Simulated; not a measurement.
# The cost of calculations on C2H6GeSn

C2H6GeSn has 10 atoms, and is taken here with a charge of +1 and with spin multiplicity 2. A run at the HSE06/def2-mTZVPP level (140 basis functions) took 46 s, on 4 threads of an Arm Neoverse V2. Every run below took under a minute.

Neighbour distances include: Sn–C 2.08 Å, Ge–C 1.90 Å, C–C 1.21 Å, Sn–H 1.70 Å. Single point, computed with an electronic-structure code. Settings: def2-mTZVPP (140 functions); restricted open-shell; core potential. HSE06 took 46 s on 4 threads of an Arm Neoverse V2. Result: energy −2370.31852 hartree.

Another geometry was used too. Neighbour distances include: Sn–C 2.07 Å, Ge–C 1.92 Å, C–C 1.27 Å, Sn–H 1.58 to 1.89 Å. The geometry need not be a minimum. Single point with forces, run with an electronic-structure code. Settings: def2-TZVPD (238 functions); unrestricted; density fitting; scalar-relativistic; core potential. B97 took 22 s on 4 threads of an Arm Neoverse V2. Result: energy −2387.73935 hartree.

The HSE06/def2-mTZVPP run was launched with `dft run in.yaml --threads 4 --pin off --events-out ev --progress --plain --max-ram 10444MiB`.

Each time is the wall time of a single run on a host shared with other jobs, which makes it rough. The program was a development build of December 2026, and later builds may differ in speed. Unless noted, its times include a search for a lower state from other starts. Results belong to these settings; their convergence is not shown here.
